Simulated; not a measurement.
# C7H7NS at 3 levels of theory: results, times and hardware

C7H7NS (SMILES Cn1ccc2sccc21) has 16 atoms, and is taken here as neutral and with spin multiplicity 1. A run at the CCSD(T)/def2-SVP level (165 basis functions) finished in 74 s, on 4 threads of an Arm Neoverse V1.

Neighbour distances: C–S 1.73 to 1.75 Å, C–N 1.37 to 1.44 Å, C–C 1.38 to 1.42 Å, C–H 1.09 to 1.10 Å. Single points, computed with an electronic-structure code. Each run used 4 threads of an Arm Neoverse V1.
- MP2 (def2-TZVPP, 388 functions; 13 frozen orbitals): 23 s; energy −722.72367 hartree, correlation energy −1.50156 hartree
- CCSD(T) (def2-SVP, 165 functions; 13 frozen orbitals): 74 s; energy −722.05721 hartree, correlation energy −1.32816 hartree

No ratio is drawn from the two times, since the runs differ in settings.

Another geometry was used too. Neighbour distances: C–S 1.73 to 1.74 Å, C–N 1.36 to 1.43 Å, C–C 1.36 to 1.41 Å, C–H 1.07 to 1.09 Å. Single point, computed with an electronic-structure code. Settings: def2-SVP (165 functions); no search from other starts. r²SCAN-D4 took 2.6 s on 4 threads of an Arm Neoverse V1. Result: energy −723.31101 hartree.

The CCSD(T)/def2-SVP run was launched with `dft run input.yaml --threads 4 --pin off --max-ram 7830MiB --events-out events.jsonl --progress --plain --runs-dir runs`.

Each time is the wall time of a single run on a shared host, where other jobs can slow it. The times of the program are those of a development build of December 2026. Unless noted, its times include a search for a lower state from other starts. Results belong to these settings; their convergence is not shown here.
